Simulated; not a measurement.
# CHBNaS: results and run times by method

CHBNaS has 5 atoms, and is taken here as neutral and with spin multiplicity 2. A run at the CCSD(T)/def2-SVP level (66 basis functions) took 11 s, on 1 thread of an Arm Neoverse V1. Every run below took under a minute.

Neighbour distances include: Na–S 2.70 Å, C–S 1.67 Å, Na–C 2.40 Å, Na–B 2.85 Å. Single points, computed with an electronic-structure code. Settings: unrestricted. Each run used 1 thread of an Arm Neoverse V1.
- PBE0 (def2-TZVPD, 164 functions; also forces): 20 s; energy −623.70627 hartree, dipole 7.62 D
- MP2 (def2-TZVPP, 150 functions; 8 frozen orbitals): 25 s; energy −623.09021 hartree, correlation energy −0.58458 hartree
- CCSD(T) (def2-SVP, 66 functions; 8 frozen orbitals): 11 s; energy −622.61445 hartree, correlation energy −0.37706 hartree

No ratio to PBE0/def2-TZVPD is drawn for MP2/def2-TZVPP or CCSD(T)/def2-SVP, since the runs differ in settings.

The CCSD(T)/def2-SVP run was launched with `dft run input.yaml --threads 1 --pin off --max-ram 2610MiB --events-out events.jsonl --progress --plain --runs-dir runs`.

Times are wall-clock times, each measured once on a host shared with other jobs, which makes it rough. The program was a development build of December 2026, and later builds may differ in speed. Unless noted, its times include a search for a lower state from other starts. Results belong to these settings; their convergence is not shown here.
